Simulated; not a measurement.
CuSi2NH6 at 11 levels of theory: results, times and hardware

CuSi2NH6 has 10 atoms, and is taken here as neutral and with spin multiplicity 1. A run at the CCSD(T)/def2-TZVPP level (263 basis functions) took 2.2 min, on 4 threads of an Arm Neoverse V2. Every run below took under five minutes.

Neighbour distances: Cu–Si 3.00 Å, Cu–N 1.83 Å, Si–N 1.71 Å, Si–H 1.49 to 1.50 Å. Single points, run with an electronic-structure code. Each run used 4 threads of an Arm Neoverse V2.

Method      Basis                       Energy (hartree)  Correlation energy (hartree)  HOMO–LUMO gap (eV)  Dipole (D)  Wall time  Notes
LDA         def2-TZVPP (263 functions)  −2272.35643       –                             1.49                –           1.8 s
BLYP-D4     def2-TZVPP (263 functions)  −2278.02227       –                             1.45                –           3.1 s
B97M-V      def2-TZVPP (263 functions)  −2277.43811       –                             1.92                –           9.5 s
r²SCAN-D4   def2-TZVPP (263 functions)  −2277.83629       –                             2.00                4.29        4.8 s      also forces
HSE06-D4    def2-TZVPP (263 functions)  −2277.36143       –                             2.98                –           3.9 s
PBE0-D4     def2-TZVPP (263 functions)  −2277.38119       –                             3.74                –           3.7 s
r²SCANh-D4  def2-TZVPP (263 functions)  −2277.80865       –                             2.85                –           6.0 s
PBE-QIDH    def2-TZVPP (263 functions)  −2276.94609       –                             –                   –           6.5 s      20 frozen orbitals
MP2         def2-QZVPP (477 functions)  −2275.92282       −1.04175                      –                   –           20 s       20 frozen orbitals
RPA@PBE     def2-TZVPP (263 functions)  −2276.19759       −1.47330                      –                   –           11 s       20 frozen orbitals
CCSD(T)     def2-TZVPP (263 functions)  −2275.80883       −0.99012                      –                   –           2.2 min    20 frozen orbitals

With matching settings and hardware, PBE-QIDH/def2-TZVPP took about 3.7 times as long as LDA/def2-TZVPP, RPA@PBE/def2-TZVPP about 6.0 times and CCSD(T)/def2-TZVPP about 75 times. No ratio to LDA/def2-TZVPP is drawn for r²SCAN-D4/def2-TZVPP or MP2/def2-QZVPP, since the runs differ in settings.

The CCSD(T)/def2-TZVPP run was launched with:
    dft run in.yaml --threads 4 --pin off --events-out ev --progress --plain --max-ram 10444MiB

Each time is the wall time of a single run on a shared host, where other jobs can slow it. The program was a development build of December 2026, and later builds may differ in speed. Unless noted, its times include a search for a lower state from other starts. Results belong to these settings; their convergence is not shown here.
